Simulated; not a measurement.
# What PBEsol and r²SCAN cost for Ba8Ti8O23I

The system is a supercell of composition Ba8Ti8O23I. A run at the r²SCAN level (40 atoms, 1×1×1 shifted k mesh) finished in 5.7 s, on one NVIDIA GB200 GPU and 8 threads of an Arm Neoverse V2. Every run below took under a minute.

Cell: 40 atoms, edges of 7.940 Å, angles of 90°, 12.52 Å³ per atom. Single point with forces, populations and analysis of states, run with an electronic-structure code. Settings: plane waves to 500 eV with PAW; a 1×1×1 shifted k mesh; spin-polarised; symmetry off. r²SCAN took 5.7 s on one NVIDIA GB200 GPU and 8 threads of an Arm Neoverse V2. Result: gap 0.20 eV, largest force 0.221 eV/Å, net moment 1.00 μB.

Starting cell: 40 atoms, edges of 7.940 Å, angles of 90°, 12.52 Å³ per atom. Its atoms' positions may differ from those above. Relaxation of the atoms, run with an electronic-structure code. Further output: populations. Settings: plane waves to 420 eV with PAW; a 1×1×1 shifted k mesh; spin-polarised; symmetry off. PBEsol took 15 s on one NVIDIA GB200 GPU and 8 threads of an Arm Neoverse V2. Result: gap 0.07 eV, net moment 1.00 μB.

The r²SCAN run was launched with `dft run in.yaml --threads 8 --pin off --max-ram 118750MiB --runs-dir r --events-out ev --progress --plain --backend cuda --devices 0, --max-vram 170GiB`.

Times are wall-clock times, each measured once on a host shared with other jobs, which makes it rough. Other jobs may have used the GPU too. The program was a development build of December 2026, and later builds may differ in speed. With spin, its times can include a search for a lower state. Gaps lie between the cell's highest filled and lowest empty level on the k mesh. The 1×1×1 mesh is coarse, and a denser one would cost more. Results belong to these settings; their convergence is not shown here.
